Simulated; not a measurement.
# How long does CCSD(T) take for SiPNHO?

SiPNHO (SMILES N1[Si]2OP12) has 5 atoms, and is taken here as neutral and with spin multiplicity 2. A run at the CCSD(T)/def2-SVP level (69 basis functions) finished in 6.0 s, on 1 thread of an Arm Neoverse V2. Every run below took under a minute.

Neighbour distances include: Si–P 2.58 Å, P–O 1.66 Å, P–N 1.71 Å, Si–O 1.74 Å. Single points, run with an electronic-structure code. Settings: unrestricted. Hardware for each run: 1 thread of an Arm Neoverse V2.
- PBE0 (def2-TZVPD, 172 functions; also forces): 11 s; energy −761.13794 hartree, dipole 2.26 D
- MP2 (def2-TZVPP, 160 functions; 12 frozen orbitals): 8.4 s; energy −760.33603 hartree, correlation energy −0.65259 hartree
- CCSD(T) (def2-SVP, 69 functions; 12 frozen orbitals): 6.0 s; energy −759.84674 hartree, correlation energy −0.56230 hartree

No ratio to PBE0/def2-TZVPD is drawn for MP2/def2-TZVPP or CCSD(T)/def2-SVP, since the runs differ in settings.

Another geometry was used too. Neighbour distances include: Si–P 2.56 Å, P–O 1.63 Å, P–N 1.68 Å, Si–O 1.72 Å. Single point, computed with an electronic-structure code. Settings: def2-SVP (69 functions); unrestricted; no search from other starts. r²SCAN-D4 took 3.3 s on 1 thread of an Arm Neoverse V2. Result: energy −761.02027 hartree.

The CCSD(T)/def2-SVP run was launched with `dft run input.yaml --threads 1 --pin off --max-ram 2610MiB --events-out events.jsonl --progress --plain --runs-dir runs`.

Times are wall-clock times, each measured once on a shared host, where other jobs can slow it. The times of the program are those of a development build of December 2026. Unless noted, its times include a search for a lower state from other starts. Results belong to these settings; their convergence is not shown here.
